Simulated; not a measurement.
The cost of calculations on Ge2HSF

Ge2HSF (SMILES [F][GeH].[S+]#[Ge-]) has 5 atoms, and is taken here as neutral and with spin multiplicity 1. A run at the RPA@PBE/def2-TZVP level (170 basis functions) took 12 s, on 1 thread of an Intel Xeon at 2.7 GHz.

Neighbour distances: Ge–S 2.01 Å, Ge–F 1.76 Å, Ge–H 1.61 Å. No bond of normal length joins GeHF and GeS, which come within 2.78 Å. Single points, computed with an electronic-structure code. Settings: def2-TZVP (170 functions). Hardware for each run: 1 thread of an Intel Xeon at 2.7 GHz.

Method            Energy (hartree)  Correlation energy (hartree)  Wall time  Notes
B3LYP             −4652.84999       –                             10 s
HSE06-D3(BJ)-ATM  −4651.96698       –                             11 s
ωB97M-V           −4652.46490       –                             23 s
MP2               −4649.24953       −0.87298                      17 s       24 frozen orbitals
RPA@PBE           −4649.64755       −1.35315                      12 s       24 frozen orbitals

No ratio to B3LYP is drawn for MP2 or RPA@PBE, because of different settings or searches for a lower state.

The RPA@PBE run was launched with:
    dft run molecule.yaml --threads 1 --pin off --max-ram 2610MiB --events-out events.jsonl --progress --plain --runs-dir runs

Each time is the wall time of a single run on a host shared with other jobs, which makes it rough. The times of the program are those of a development build of December 2026. Unless noted, its times include a search for a lower state from other starts. Results belong to these settings; their convergence is not shown here.
